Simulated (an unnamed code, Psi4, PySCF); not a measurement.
# Timings for C2H4Br2: PBE, CCSD(T) and more

C2H4Br2 has 8 atoms, and is taken here with a charge of +1 and with spin multiplicity 2. A run at the CCSD(T)/def2-SVP level (112 basis functions) finished in 8.2 min in the unnamed code, on 1 thread of an Intel Xeon Platinum 8259CL (Cascade Lake).

Neighbour distances: C–Br 1.94 Å, C–C 1.50 Å, C–H 1.09 Å. Single points, computed with the unnamed code. Settings: def2-SVP (112 functions); unrestricted. Each run used 1 thread of an Intel Xeon Platinum 8259CL (Cascade Lake).

| Method | Energy (hartree) | Correlation energy (hartree) | Wall time | Notes |
| --- | --- | --- | --- | --- |
| BLYP | −5225.90350 | – | 41 s |  |
| PBE | −5225.01771 | – | 37 s |  |
| r²SCAN | −5225.82458 | – | 70 s |  |
| HF | −5221.85090 | – | 77 s |  |
| B3LYP | −5225.94312 | – | 77 s |  |
| CAM-B3LYP | −5226.07394 | – | 66 s |  |
| PBE0 | −5225.19436 | – | 56 s |  |
| MP2 | −5222.56981 | −0.71891 | 86 s | 20 frozen orbitals |
| CCSD(T) | −5222.62586 | −0.77496 | 8.2 min | 20 frozen orbitals |

No ratio to PBE is drawn for the higher levels, because of different settings or searches for a lower state. MP2 gives 93 % of the correlation energy of CCSD(T).

The geometry is the same as above. Single points, run with Psi4 1.11. Settings: def2-SVP (112 functions); unrestricted.

| Method | Energy (hartree) | Correlation energy (hartree) | Notes |
| --- | --- | --- | --- |
| PBE | −5225.01770 | – | also forces |
| r²SCAN | −5225.82454 | – |  |
| HF | −5221.83573 | – |  |
| B3LYP | −5225.94312 | – | also forces |
| B2PLYP | −5224.98829 | – | 20 frozen orbitals; density fitting for correlation |
| MP2 | −5222.57694 | −0.74120 | 20 frozen orbitals |
| MP3 | −5222.59617 | −0.76044 | 20 frozen orbitals |

On like hardware and at like settings, B3LYP took about as long as PBE. No ratio to PBE is drawn for the other higher levels, since the runs differ in hardware or settings.

Another geometry was used too. Neighbour distances: C–Br 1.95 Å, C–C 1.50 Å, C–H 1.09 Å. Single point, run with the unnamed code. Settings: cc-pVDZ (102 functions); unrestricted. RPA@PBE (20 frozen orbitals) took 51 s on 1 thread of an Arm Neoverse V2. Result: energy −5223.33908 hartree, correlation energy −0.92229 hartree.

Neighbour distances: C–Br 1.94 Å, C–C 1.50 Å, C–H 1.09 Å. Single points, run with PySCF 2.14.0. Settings: def2-SVP (112 functions); unrestricted. Each run used 1 thread of an Arm Neoverse V1.

| Method | Energy (hartree) | Notes |
| --- | --- | --- |
| PBE | −5225.01771 |  |
| r²SCAN | −5225.82458 |  |
| B3LYP | −5225.94312 |  |
| B2PLYP | −5224.98831 | 20 frozen orbitals |

The CCSD(T)/def2-SVP run was launched with `dft run molecule.yaml --threads 1 --pin off --max-ram 3480MiB --events-out events.jsonl --progress --plain --runs-dir runs`.

Each time is the wall time of a single run on a host shared with other jobs, which makes it rough. The times of the unnamed code are those of a development build of December 2026. Unless noted, its times include a search for a lower state from other starts. The results hold for the settings shown, and need not be converged.
